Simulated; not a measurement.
C4H6Cl4N2Sn at 3 levels of theory: results, times and hardware

C4H6Cl4N2Sn has 17 atoms, and is taken here with a charge of +1 and with spin multiplicity 2. A run at the PBE0-D4/def2-TZVP level (420 basis functions) took 11 s, on one NVIDIA H100 GPU and 2 threads of an AMD EPYC 7R13 (Zen 3).

Neighbour distances include: Sn–Cl 2.39 to 2.40 Å, Sn–N 2.46 to 2.48 Å, C–N 1.17 Å, C–C 1.45 Å. Single points, run with an electronic-structure code. Settings: def2-TZVP (420 functions); unrestricted; no search from other starts; density fitting; core potential. Each one ran with one NVIDIA H100 GPU and 2 threads of an AMD EPYC 7R13 (Zen 3).

Method   Energy (hartree)  Wall time  Notes
LDA      −2311.99820       8.0 s      started from an earlier run
PBE-D4   −2319.55815       7.5 s      started from an earlier run
PBE0-D4  −2319.69351       11 s

No ratio to PBE-D4 is drawn for PBE0-D4, since the runs differ in settings.

The PBE0-D4 run was launched with:
    dft run in.yaml --threads 2 --pin off --events-out ev --progress --plain --max-ram 32768MiB --backend cuda --devices 0, --max-vram 18GiB

Each time is the wall time of a single run on a host shared with other jobs, which makes it rough. Other jobs may have used the GPU too. The times of the program are those of a development build of December 2026. The results hold for the settings shown, and need not be converged.
